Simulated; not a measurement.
# Li2MgGeS4 at 2 levels of theory: results, times and hardware

The system is a crystal of composition Li2MgGeS4. A run at the r²SCAN level (8 atoms, 6×6×6 k mesh) needed 22 s, on 2 threads of an Arm Neoverse V1.

Cell: 8 atoms, space group I-4, edges of 6.616 Å, angles of 129.7°, 129.7° and 73.9°, 20.91 Å³ per atom. Single points with forces and stress, computed with an electronic-structure code. Settings: a 6×6×6 k mesh; no spin polarisation. Each run used 2 threads of an Arm Neoverse V1.

| Method | Basis | Gap (eV) | Pressure (GPa) | Largest force (eV/Å) | Wall time | Notes |
| --- | --- | --- | --- | --- | --- | --- |
| PBE | PAW, 420 eV | 2.96 | 1.4 | 0.266 | 14 s | also bands on a path |
| r²SCAN | PAW, 500 eV | 3.37 | 0.0 | 0.003 | 22 s |  |

No cost ratio is given, since the runs differ in settings.

The r²SCAN run was launched with `dft run input.yaml --threads 2 --pin off --max-ram 3686MiB --backend cpu --events-out ev --progress --plain --runs-dir out`.

Each time is the wall time of a single run on a host shared with other jobs, which makes it rough. The times of the program are those of a development build of December 2026. Gaps are read on the k mesh, which can miss the band edges. Results belong to these settings; their convergence is not shown here.
